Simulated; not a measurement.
# The cost of calculations on CH5Cl2GaO

CH5Cl2GaO (SMILES [CH3][Ga-]([OH2+])([Cl])[Cl]) has 10 atoms, and is taken here as neutral and with spin multiplicity 1. A run at the CCSD(T)/def2-TZVPP level (264 basis functions) needed 6.1 min, on 4 threads of an Arm Neoverse V1.

Neighbour distances include: Ga–Cl 2.18 Å, Ga–O 2.12 Å, Ga–C 1.95 Å, O–H 0.97 Å. Single points, computed with an electronic-structure code. Each run used 4 threads of an Arm Neoverse V1.

| Method | Basis | Energy (hartree) | Correlation energy (hartree) | HOMO–LUMO gap (eV) | Dipole (D) | Wall time | Notes |
| --- | --- | --- | --- | --- | --- | --- | --- |
| LDA | def2-TZVPP (264 functions) | −2954.89104 | – | 5.78 | – | 2.0 s |  |
| BLYP-D4 | def2-TZVPP (264 functions) | −2961.86071 | – | 5.64 | – | 3.0 s |  |
| B97M-V | def2-TZVPP (264 functions) | −2961.19639 | – | 6.43 | – | 14 s |  |
| r²SCAN-D4 | def2-TZVPP (264 functions) | −2961.69827 | – | 6.68 | 3.46 | 7.5 s | also forces |
| HSE06-D4 | def2-TZVPP (264 functions) | −2961.12551 | – | 7.25 | – | 6.0 s |  |
| LC-ωPBE | def2-TZVPP (264 functions) | −2961.26243 | – | 12.92 | – | 3.8 s |  |
| PBE0-D4 | def2-TZVPP (264 functions) | −2961.14786 | – | 8.02 | – | 6.0 s |  |
| B2PLYP | def2-TZVPP (264 functions) | −2961.11452 | – | – | – | 8.5 s | 21 frozen orbitals |
| MP2 | def2-QZVPP (493 functions) | −2959.55718 | −1.36123 | – | – | 34 s | 21 frozen orbitals |
| RPA@PBE | def2-TZVPP (264 functions) | −2959.71044 | −1.65906 | – | – | 7.0 s | 21 frozen orbitals |
| CCSD(T) | def2-TZVPP (264 functions) | −2959.25267 | −1.12729 | – | – | 6.1 min | 21 frozen orbitals |

On like hardware and at like settings, B2PLYP/def2-TZVPP took about 4.3 times as long as LDA/def2-TZVPP, RPA@PBE/def2-TZVPP about 3.6 times and CCSD(T)/def2-TZVPP about 190 times. No ratio to LDA/def2-TZVPP is drawn for r²SCAN-D4/def2-TZVPP or MP2/def2-QZVPP, since the runs differ in settings.

The CCSD(T)/def2-TZVPP run was launched with `dft run in.yaml --threads 4 --pin off --events-out ev --progress --plain --max-ram 10444MiB`.

Times are wall-clock times, each measured once on a shared host, where other jobs can slow it. The program was a development build of December 2026, and later builds may differ in speed. Unless noted, its times include a search for a lower state from other starts. The results hold for the settings shown, and need not be converged.
